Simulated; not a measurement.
Timings for C2H2B: r²SCAN and PBE0

C2H2B (SMILES [BH+]C#C) has 5 atoms, and is taken here with a charge of +1 and with spin multiplicity 3, which need not be its ground state. A run at the PBE0/def2-TZVPD level (129 basis functions) needed 16 s, on 1 thread of an Intel Xeon at 2.5 GHz (Skylake/Cascade Lake). Every run below took under a minute.

Neighbour distances: C–C 1.22 Å, B–C 1.41 Å, C–H 1.07 Å, B–H 1.17 Å. Single point, computed with an electronic-structure code. Settings: def2-TZVPD (129 functions); unrestricted. PBE0 took 16 s on 1 thread of an Intel Xeon at 2.5 GHz (Skylake/Cascade Lake). Result: energy −101.60578 hartree.

Another geometry was used too. Neighbour distances: C–C 1.23 Å, B–C 1.42 Å, C–H 1.07 Å, B–H 1.15 Å. Single point, computed with an electronic-structure code. Settings: def2-SVP (52 functions); unrestricted; no search from other starts. r²SCAN-D4 took 11 s on 1 thread of an Intel Xeon at 2.5 GHz (Skylake/Cascade Lake). Result: energy −101.56448 hartree.

The PBE0/def2-TZVPD run was launched with:
    dft run input.yaml --threads 1 --pin off --max-ram 2610MiB --events-out events.jsonl --progress --plain --runs-dir runs

Each time is the wall time of a single run on a host shared with other jobs, which makes it rough. The times of the program are those of a development build of December 2026. Unless noted, its times include a search for a lower state from other starts. Results belong to these settings; their convergence is not shown here.
